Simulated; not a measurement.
# Si16C14: results and run times by method

The system is a supercell of composition Si16C14 with a charge of −2 per cell. A run at the HSE06 level (30 atoms, 1×1×1 shifted k mesh) took 12 s, on 8 threads of an Arm Neoverse V1, building on an earlier run. Every run below took under a minute.

Cell: 30 atoms, edges of 6.188, 6.188 and 10.129 Å, angles of 90°, 90° and 120°, 11.20 Å³ per atom. Single points with forces, computed with an electronic-structure code. Settings: a 1×1×1 shifted k mesh; no spin polarisation. Hardware for each run: 8 threads of an Arm Neoverse V1.
- LDA (plane waves to 420 eV with PAW (an earlier set)): 1.4 s; gap 0.79 eV, largest force 0.240 eV/Å
- PBE (plane waves to 550 eV with PAW (an earlier set)): 1.9 s; gap 0.82 eV, largest force 0.017 eV/Å
- r²SCAN (plane waves to 500 eV with PAW (an earlier set)): 2.9 s; gap 0.97 eV, largest force 0.337 eV/Å
- HSE06 (plane waves to 420 eV with PAW (an earlier set); started from an earlier run; also populations and analysis of states): 12 s; largest force 0.251 eV/Å

No ratio to PBE is drawn for r²SCAN or HSE06, since the runs differ in settings. At one k point in this cell, the results of HSE06 may be off.

The HSE06 run was launched with `dft run input.yaml --threads 8 --pin off --max-ram 19783MiB --backend cpu --events-out ev --progress --plain --runs-dir out`.

Times are wall-clock times, each measured once on a host shared with other jobs, which makes it rough. The times of the program are those of a development build of December 2026. Gaps lie between the cell's highest filled and lowest empty level on the k mesh. The 1×1×1 mesh is coarse, and a denser one would cost more. Results belong to these settings; their convergence is not shown here.
